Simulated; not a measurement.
# CH6ClNSi2: results and run times by method

CH6ClNSi2 has 11 atoms, and is taken here as neutral and with spin multiplicity 1. A run at the CCSD(T)/def2-TZVPP level (272 basis functions) took 2.6 min, on 4 threads of an Arm Neoverse V2.

Neighbour distances include: Si–Cl 2.11 Å, Si–N 1.71 to 1.75 Å, Si–C 1.86 Å, Si–H 1.49 Å. Single points, computed with an electronic-structure code. Each run used 4 threads of an Arm Neoverse V2.

| Method | Basis | Energy (hartree) | Correlation energy (hartree) | HOMO–LUMO gap (eV) | Dipole (D) | Wall time | Notes |
| --- | --- | --- | --- | --- | --- | --- | --- |
| PBE-D4 | def2-TZVPP (272 functions) | −1135.21408 | – | 3.54 | 2.70 | 3.1 s | also forces |
| r²SCAN-D4 | def2-TZVPP (272 functions) | −1135.68038 | – | 3.83 | 2.78 | 5.5 s | also forces |
| PBE0-D4 | def2-TZVPP (272 functions) | −1135.31642 | – | 5.43 | – | 4.3 s |  |
| ωB97M-V | def2-TZVPP (272 functions) | −1135.71471 | – | 9.51 | 2.61 | 13 s | also forces |
| ωB97X-V | def2-TZVPP (272 functions) | −1135.62840 | – | 9.75 | – | 9.5 s |  |
| B2PLYP | def2-TZVPP (272 functions) | −1135.36788 | – | – | – | 6.0 s | 17 frozen orbitals |
| MP2 | def2-QZVPP (504 functions) | −1134.24574 | −0.86336 | – | – | 32 s | 17 frozen orbitals |
| CCSD(T) | def2-TZVPP (272 functions) | −1134.24268 | −0.89570 | – | – | 2.6 min | 17 frozen orbitals |

On like hardware and at like settings, r²SCAN-D4/def2-TZVPP took about 1.8 times as long as PBE-D4/def2-TZVPP, and ωB97M-V/def2-TZVPP about 4.3 times. No ratio to PBE-D4/def2-TZVPP is drawn for the other higher levels, since the runs differ in settings.

The CCSD(T)/def2-TZVPP run was launched with `dft run in.yaml --threads 4 --pin off --events-out ev --progress --plain --max-ram 10444MiB`.

Each time is the wall time of a single run on a shared host, where other jobs can slow it. The times of the program are those of a development build of December 2026. Unless noted, its times include a search for a lower state from other starts. Results belong to these settings; their convergence is not shown here.
